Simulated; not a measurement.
What PBE and CCSD(T) cost for BSiH3SO

BSiH3SO has 7 atoms, and is taken here as neutral and with spin multiplicity 1. A run at the CCSD(T)/def2-TZVPP level (188 basis functions) took 41 s, on 2 threads of an Arm Neoverse V2. Every run below took under a minute.

Neighbour distances include: Si–S 2.13 Å, B–Si 1.99 Å, B–O 1.20 Å, S–H 1.34 Å. Single points, run with an electronic-structure code. Settings: def2-TZVPP (188 functions). Hardware for each run: 2 threads of an Arm Neoverse V2.

Method     Energy (hartree)  Correlation energy (hartree)  HOMO–LUMO gap (eV)  Wall time  Notes
PBE-D4     −789.26106        –                             –                   1.9 s
r²SCAN-D4  −789.59027        –                             –                   4.0 s
B3LYP-D4   −789.75241        –                             –                   2.4 s
PBE0-D4    −789.32228        –                             6.66                2.5 s
ωB97M-V    −789.62123        –                             –                   8.5 s
CCSD(T)    −788.58250        −0.68409                      –                   41 s       12 frozen orbitals

On like hardware and at like settings, r²SCAN-D4 took about 2.1 times as long as PBE-D4, ωB97M-V about 4.5 times and CCSD(T) about 21 times.

The CCSD(T) run was launched with:
    dft run in.yaml --threads 2 --pin off --events-out ev --progress --plain --max-ram 4352MiB

Times are wall-clock times, each measured once on a shared host, where other jobs can slow it. The program was a development build of December 2026, and later builds may differ in speed. Unless noted, its times include a search for a lower state from other starts. The results hold for the settings shown, and need not be converged.
